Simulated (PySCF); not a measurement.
# CH9Ge2NOSi at 2 levels of theory: results, times and hardware

CH9Ge2NOSi (SMILES O=CN[SiH2][GeH2][GeH3]) has 15 atoms, and is taken here as neutral and with spin multiplicity 1. An NMR calculation at the B3LYP/pcSseg-1 level (202 basis functions) needed 28 s in PySCF, on 1 thread of an Arm Neoverse V2.

Neighbour distances include: Ge–Ge 2.42 Å, Ge–Si 2.38 Å, Si–N 1.79 Å, C–O 1.21 Å. NMR calculations, run with PySCF 2.14.0 (with in-house routines). Settings: pcSseg-1 (202 functions); density fitting. Hardware for each run: 1 thread of an Arm Neoverse V2.

| Method | Mean C shielding (ppm) | Mean H shielding (ppm) | HOMO–LUMO gap (eV) | Wall time | Notes |
| --- | --- | --- | --- | --- | --- |
| B3LYP | 12.6 | 26.93 | 7.20 | 28 s |  |
| PBE0 | 14.8 | 26.70 | 7.70 | 30 s | continuum solvent, chloroform |

No ratio is drawn from the two times, since the runs differ in settings.

Times are wall-clock times, each measured once on a shared host, where other jobs can slow it. Results belong to these settings; their convergence is not shown here.
